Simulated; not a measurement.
# The cost of calculations on Be6Te6

Be6Te6 has 12 atoms, and is taken here as neutral and with spin multiplicity 3, which need not be its ground state. A run at the PBE0-D4/def2-SVP level (210 basis functions) finished in 54 s, on 4 threads of an Arm Neoverse N1. Every run below took under a minute.

Neighbour distances: Be–Te 2.26 to 2.64 Å, Be–Be 2.14 to 2.34 Å. Single points, run with an electronic-structure code. Settings: def2-SVP (210 functions); unrestricted; no search from other starts; core potential. Hardware for each run: 4 threads of an Arm Neoverse N1.

| Method | Energy (hartree) | Wall time | Notes |
| --- | --- | --- | --- |
| PBE-D4 | −1696.77374 | 26 s | started from an earlier run |
| PBE0-D4 | −1696.91279 | 54 s |  |

No ratio is drawn from the two times, since the runs differ in settings.

The PBE0-D4 run was launched with `dft run in.yaml --threads 4 --pin off --events-out ev --progress --plain --max-ram 6963MiB`.

Times are wall-clock times, each measured once on a shared host, where other jobs can slow it. The program was a development build of December 2026, and later builds may differ in speed. The results hold for the settings shown, and need not be converged.
